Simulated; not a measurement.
The cost of calculations on C6H18LaN3

C6H18LaN3 has 28 atoms, and is taken here as neutral and with spin multiplicity 3, which need not be its ground state. A run at the PBE0-D4/def2-TZVP level (427 basis functions) took 6.0 s, on one NVIDIA H100 GPU and 2 threads of an AMD EPYC 7R13 (Zen 3). Every run below took under ten seconds.

Neighbour distances: La–N 2.33 Å, La–C 3.25 to 3.45 Å, C–N 1.44 to 1.45 Å, C–H 1.11 to 1.12 Å. Single points, run with an electronic-structure code. Settings: def2-TZVP (427 functions); unrestricted; no search from other starts; density fitting; core potential. Hardware for each run: one NVIDIA H100 GPU and 2 threads of an AMD EPYC 7R13 (Zen 3).

Method     Energy (hartree)  Wall time  Notes
PBE-D4     −434.91996        3.9 s      started from an earlier run
r²SCAN-D4  −435.18472        7.0 s      started from an earlier run
PBE0-D4    −434.92150        6.0 s

No ratio to PBE-D4 is drawn for r²SCAN-D4 or PBE0-D4, because of different settings or a start from an earlier run.

The PBE0-D4 run was launched with:
    dft run in.yaml --threads 2 --pin off --events-out ev --progress --plain --max-ram 22528MiB --backend cuda --devices 0, --max-vram 18GiB

Each time is the wall time of a single run on a host shared with other jobs, which makes it rough. Other jobs may have used the GPU too. The times of the program are those of a development build of December 2026. Results belong to these settings; their convergence is not shown here.
